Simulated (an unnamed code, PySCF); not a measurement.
# The cost of calculations on C4H10B2

C4H10B2 (SMILES BC(C)=CBC) has 16 atoms, and is taken here as neutral and with spin multiplicity 1.

Neighbour distances: C–C 1.35 to 1.51 Å, B–C 1.54 to 1.57 Å, C–H 1.09 Å, B–H 1.17 to 1.18 Å. Single points, run with the unnamed code. Each run used 4 threads of an Arm Neoverse V2.

| Method | Basis | Energy (hartree) | Wall time | Notes |
| --- | --- | --- | --- | --- |
| r²SCAN-D4 | def2-SVP (134 functions) | −207.79715 | 1.3 s | no search from other starts |
| HF | STO-3G (40 functions) | −204.14940 | 0.12 s |  |

No ratio is drawn from the two times, since the runs differ in settings.

Another geometry was used too. Neighbour distances: C–C 1.35 to 1.51 Å, B–C 1.53 to 1.58 Å, C–H 1.09 Å, B–H 1.17 to 1.18 Å. NMR calculation, run with PySCF 2.14.0 (with in-house routines). Settings: pcSseg-1 (152 functions); density fitting; BHandHLYP. Result: mean C shielding 90.8 ppm, mean H shielding 28.17 ppm, HOMO–LUMO gap 7.91 eV.

The r²SCAN-D4/def2-SVP run was launched with `dft run input.yaml --threads 4 --pin off --max-ram 7830MiB --events-out events.jsonl --progress --plain --runs-dir runs`.

Each time is the wall time of a single run on a shared host, where other jobs can slow it. The unnamed code was a development build of December 2026, and later builds may differ in speed. Unless noted, its times include a search for a lower state from other starts. Results belong to these settings; their convergence is not shown here.
